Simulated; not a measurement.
# The cost of calculations on SnSiHClF2

SnSiHClF2 (SMILES F.F[Si]#[Sn][Cl]) has 6 atoms, and is taken here as neutral and with spin multiplicity 1. A run at the r²SCAN-D4/def2-SVP level (95 basis functions) took 1.6 s, on 1 thread of an Intel Xeon 6975P-C (Granite Rapids). Every run below took under ten seconds.

Neighbour distances: Sn–Cl 2.47 Å, Sn–Si 2.70 Å, Si–F 1.67 Å, F–H 0.96 Å. No bond of normal length joins SnSiClF and HF, which come within 2.02 Å. Single points, computed with an electronic-structure code. Each one ran with 1 thread of an Intel Xeon 6975P-C (Granite Rapids).
- r²SCAN-D4 (def2-SVP, 95 functions; no search from other starts; core potential): 1.6 s; energy −1163.86854 hartree, HOMO–LUMO gap 0.64 eV
- HF (STO-3G, 56 functions): 0.78 s; energy −6900.10421 hartree

No cost ratio is given, since the runs differ in settings.

The r²SCAN-D4/def2-SVP run was launched with `dft run input.yaml --threads 1 --pin off --max-ram 2610MiB --events-out events.jsonl --progress --plain --runs-dir runs`.

Times are wall-clock times, each measured once on a host shared with other jobs, which makes it rough. The program was a development build of December 2026, and later builds may differ in speed. Unless noted, its times include a search for a lower state from other starts. Results belong to these settings; their convergence is not shown here.
